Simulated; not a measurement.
# ScIn: results and run times by method

The system is a crystal of composition ScIn. A relaxation of cell and atoms at the r²SCAN level (4 atoms, 12×12×12 k mesh) finished in 76 s, on 1 thread of an Arm Neoverse V2. Every run below took under five minutes.

Starting cell: 4 atoms, space group Fd-3m, edges of 5.082 Å, angles of 60°, 23.20 Å³ per atom. Relaxations of cell and atoms, run with an electronic-structure code. Settings: a 12×12×12 k mesh; no spin polarisation.

| Method | Basis | Relaxed volume (Å³/atom) | Gap (eV) | Wall time | Hardware |
| --- | --- | --- | --- | --- | --- |
| PBE | PAW, 420 eV | 23.89 | none | 73 s | 1 thread, Intel Xeon Platinum 8259CL (Cascade Lake) |
| r²SCAN | PAW, 500 eV | 23.34 | none | 76 s | 1 thread, Arm Neoverse V2 |

No cost ratio is given, since the runs differ in hardware and settings.

The r²SCAN run was launched with `dft run input.yaml --threads 1 --pin off --max-ram 3072MiB --backend cpu --events-out ev --progress --plain --runs-dir out`.

Each time is the wall time of a single run on a host shared with other jobs, which makes it rough. The times of the program are those of a development build of December 2026. The results hold for the settings shown, and need not be converged.
